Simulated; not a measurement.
# Timings for Al10: PBE, RPA@PBE and more

Al10 has 10 atoms, and is taken here with a charge of −1 and with spin multiplicity 2. A run at the RPA@PBE/def2-SVPD level (240 basis functions) needed 25 s, on 4 threads of an Arm Neoverse V1, building on an earlier run. Every run below took under a minute.

Neighbour distances: Al–Al 2.56 to 2.95 Å. Single points, computed with an electronic-structure code. Settings: unrestricted; no search from other starts. Each run used 4 threads of an Arm Neoverse V1.

| Method | Basis | Energy (hartree) | Correlation energy (hartree) | Wall time | Notes |
| --- | --- | --- | --- | --- | --- |
| PBE-D4 | def2-SVPD (240 functions) | −2422.43006 | – | 20 s | started from an earlier run |
| r²SCAN-D4 | def2-SVP (180 functions) | −2423.46287 | – | 42 s | started from an earlier run; also forces |
| HF | STO-3G (90 functions) | −2389.31729 | – | 4.7 s |  |
| B3LYP-D4 | def2-SVP (180 functions) | −2423.85449 | – | 17 s | started from an earlier run |
| PBE0-D4 | def2-SVPD (240 functions) | −2422.62451 | – | 30 s | started from an earlier run |
| MP2 | def2-SVPD (240 functions) | −2419.12243 | −0.73587 | 33 s | 50 frozen orbitals; started from an earlier run |
| RPA@PBE | def2-SVPD (240 functions) | −2419.52807 | −1.22773 | 25 s | 50 frozen orbitals; started from an earlier run |

No ratio to PBE-D4/def2-SVPD is drawn for the higher levels, because of different settings or a start from an earlier run. The highest filled level lies above zero in at least one run, where the extra charge is then held only by the finite basis. ⟨S²⟩ of the unrestricted determinant reaches 2.49, against 0.75 for a pure spin state.

The RPA@PBE/def2-SVPD run was launched with `dft run in.yaml --threads 4 --pin off --events-out ev --progress --plain --max-ram 6963MiB`.

Each time is the wall time of a single run on a host shared with other jobs, which makes it rough. The program was a development build of December 2026, and later builds may differ in speed. The results hold for the settings shown, and need not be converged.
